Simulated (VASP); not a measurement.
# Timings for KPbBr3: RPBE, HSE06 and more

The system is a crystal of composition KPbBr3. A run at the HSE06 level (5 atoms, 4×4×4 k mesh) took 29 min in VASP, with 4 MPI ranks on an Intel Xeon Platinum 8488C (Sapphire Rapids).

Starting cell: 5 atoms, space group Pm-3m, edges of 5.706 Å, angles of 90°, 37.15 Å³ per atom. Relaxations of cell and atoms, run with VASP 6.6.1. Settings: a 3×3×3 k mesh; no spin polarisation. Each run used 1 MPI rank on an AMD EPYC 7R13 (Zen 3).

| Method | Basis | Relaxed volume (Å³/atom) | Gap (eV) | Wall time |
| --- | --- | --- | --- | --- |
| RPBE | PAW (Br, K_sv, Pb_d), 500 eV | 44.25 | 4.00 | 79 s |
| r²SCAN | PAW (Br, K_sv, Pb_d), 550 eV | 40.79 | 4.15 | 7.1 min |

No ratio is drawn from the two times, since the runs differ in settings. The time of r²SCAN includes a first relaxation with PBE, which took 65 s.

Another cell: 5 atoms, space group Pm-3m, edges of 5.919 Å, angles of 90°, 41.48 Å³ per atom. Single point, run with VASP 6.6.1. Settings: plane waves to 400 eV with PAW (Br, K_sv, Pb_d); a 4×4×4 k mesh; no spin polarisation. HSE06 took 29 min with 4 MPI ranks on an Intel Xeon Platinum 8488C (Sapphire Rapids). Result: gap 2.26 eV, pressure 0.2 GPa.

The time of HSE06 includes a first step with PBE, which took 20 s. A busy host probably lengthened the run of HSE06.

Each step of the HSE06 run was launched with `mpirun -np 4 vasp_std > vasp.out`.

Times are wall-clock times, each measured once on a shared host, where other jobs can slow it. Gaps are read on the k mesh, which can miss the band edges. The results hold for the settings shown, and need not be converged.
